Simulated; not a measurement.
# Timings for C5H11Al: r²SCAN, BHLYP and more

C5H11Al (SMILES C=C[CH](C)[AlH][CH3]) has 17 atoms, and is taken here as neutral and with spin multiplicity 1. A geometry optimisation at the BHLYP-D4/6-31G level (80 basis functions) finished in 2.5 min, on 1 thread of an Arm Neoverse V1. Every run below took under five minutes.

Neighbour distances: Al–C 1.99 to 2.03 Å, C–C 1.33 to 1.54 Å, Al–H 1.55 Å, C–H 1.08 to 1.10 Å. Single points, run with an electronic-structure code. Hardware for each run: 2 threads of an AMD EPYC (Zen 3).

| Method | Basis | Energy (hartree) | HOMO–LUMO gap (eV) | Wall time | Notes |
| --- | --- | --- | --- | --- | --- |
| r²SCAN-D4 | def2-SVP (143 functions) | −439.17246 | 3.71 | 6.6 s | no search from other starts |
| HF | STO-3G (45 functions) | −432.42720 | – | 0.67 s |  |

No cost ratio is given, since the runs differ in settings.

Neighbour distances at the start: Al–C 1.99 to 2.04 Å, C–C 1.30 to 1.50 Å, Al–H 1.60 Å, C–H 1.06 to 1.23 Å. Geometry optimisation, computed with an electronic-structure code. Settings: 6-31G (80 functions). BHLYP-D4 took 2.5 min on 1 thread of an Arm Neoverse V1. Result: energy −439.35438 hartree, dipole 0.80 D.

The BHLYP-D4/6-31G run was launched with `dft run input.yaml --threads 1 --pin off --max-ram 2048MiB --backend cpu --events-out ev --progress --plain --runs-dir out`.

Times are wall-clock times, each measured once on a host shared with other jobs, which makes it rough. The times of the program are those of a development build of December 2026. Unless noted, its times include a search for a lower state from other starts. Results belong to these settings; their convergence is not shown here.
